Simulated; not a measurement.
# How long does r²SCAN take for InBSiH5O?

InBSiH5O has 9 atoms, and is taken here as neutral and with spin multiplicity 2. A run at the r²SCAN-D4/def2-SVP level (97 basis functions) finished in 2.2 s, on 2 threads of an Intel Xeon 6975P-C (Granite Rapids).

Neighbour distances: In–Si 2.87 Å, Si–O 1.56 Å, B–O 1.46 Å, B–H 1.18 to 1.26 Å. No bond of normal length joins InBSiH3O, H and H, which come within 0.81 Å. Single points, run with an electronic-structure code. Settings: unrestricted. Each run used 2 threads of an Intel Xeon 6975P-C (Granite Rapids).

| Method | Basis | Energy (hartree) | Wall time | Notes |
| --- | --- | --- | --- | --- |
| r²SCAN-D4 | def2-SVP (97 functions) | −582.49291 | 2.2 s | no search from other starts; core potential |
| HF | STO-3G (51 functions) | −6069.50884 | 1.1 s |  |

No ratio is drawn from the two times, since the runs differ in settings.

The r²SCAN-D4/def2-SVP run was launched with `dft run input.yaml --threads 2 --pin off --max-ram 4350MiB --events-out events.jsonl --progress --plain --runs-dir runs`.

Times are wall-clock times, each measured once on a host shared with other jobs, which makes it rough. The program was a development build of December 2026, and later builds may differ in speed. Unless noted, its times include a search for a lower state from other starts. The results hold for the settings shown, and need not be converged.
